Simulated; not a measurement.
# How long does PBE0 take for CBCl2NO?

CBCl2NO has 6 atoms, and is taken here with a charge of +1 and with spin multiplicity 2. A run at the PBE0-D4/def2-TZVP level (198 basis functions) finished in 5.5 s, on 4 threads of an Arm Neoverse V2, building on an earlier run. Every run below took under ten seconds.

Neighbour distances: B–Cl 1.76 Å, C–O 1.17 Å, C–N 1.20 Å, B–N 1.40 Å. Single points, computed with an electronic-structure code. Settings: def2-TZVP (198 functions); unrestricted; no search from other starts; started from an earlier run. Each run used 4 threads of an Arm Neoverse V2.

| Method | Energy (hartree) | Wall time |
| --- | --- | --- |
| PBE-D4 | −1112.59854 | 2.8 s |
| r²SCAN-D4 | −1113.01757 | 7.5 s |
| PBE0-D4 | −1112.64539 | 5.5 s |

No ratio to PBE-D4 is drawn for r²SCAN-D4 or PBE0-D4, because of a start from an earlier run.

The PBE0-D4 run was launched with `dft run in.yaml --threads 4 --pin off --events-out ev --progress --plain --max-ram 3916MiB`.

Times are wall-clock times, each measured once on a host shared with other jobs, which makes it rough. The times of the program are those of a development build of December 2026. Results belong to these settings; their convergence is not shown here.
